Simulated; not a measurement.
# C9H14ClN at 6 levels of theory: results, times and hardware

C9H14ClN has 25 atoms, and is taken here as neutral and with spin multiplicity 1. A run at the RPA@PBE/def2-SVP level (228 basis functions) took 11 s, on 4 threads of an Arm Neoverse V1, building on an earlier run.

Neighbour distances: C–Cl 2.15 Å, C–N 1.37 to 1.47 Å, C–C 1.37 to 1.53 Å, C–H 1.10 to 1.11 Å. Single points, run with an electronic-structure code. Settings: no search from other starts; started from an earlier run. Each run used 4 threads of an Arm Neoverse V1.
- PBE-D4 (def2-SVP, 228 functions): 3.8 s; energy −865.19013 hartree, HOMO–LUMO gap 2.96 eV
- r²SCAN-D4 (def2-TZVP, 431 functions): 15 s; energy −866.21771 hartree, HOMO–LUMO gap 3.24 eV
- B3LYP-D4 (def2-TZVP, 431 functions): 17 s; energy −866.54860 hartree, HOMO–LUMO gap 4.35 eV
- PBE0-D4 (def2-SVP, 228 functions): 6.5 s; energy −865.27701 hartree, HOMO–LUMO gap 4.73 eV
- MP2 (def2-SVP, 228 functions; 15 frozen orbitals): 7.0 s; energy −863.98126 hartree, correlation energy −1.53899 hartree
- RPA@PBE (def2-SVP, 228 functions; 15 frozen orbitals): 11 s; energy −864.84184 hartree, correlation energy −2.48570 hartree

No ratio to PBE-D4/def2-SVP is drawn for the higher levels, because of different settings or a start from an earlier run.

The RPA@PBE/def2-SVP run was launched with `dft run in.yaml --threads 4 --pin off --events-out ev --progress --plain --max-ram 6963MiB`.

Each time is the wall time of a single run on a host shared with other jobs, which makes it rough. The times of the program are those of a development build of December 2026. The results hold for the settings shown, and need not be converged.
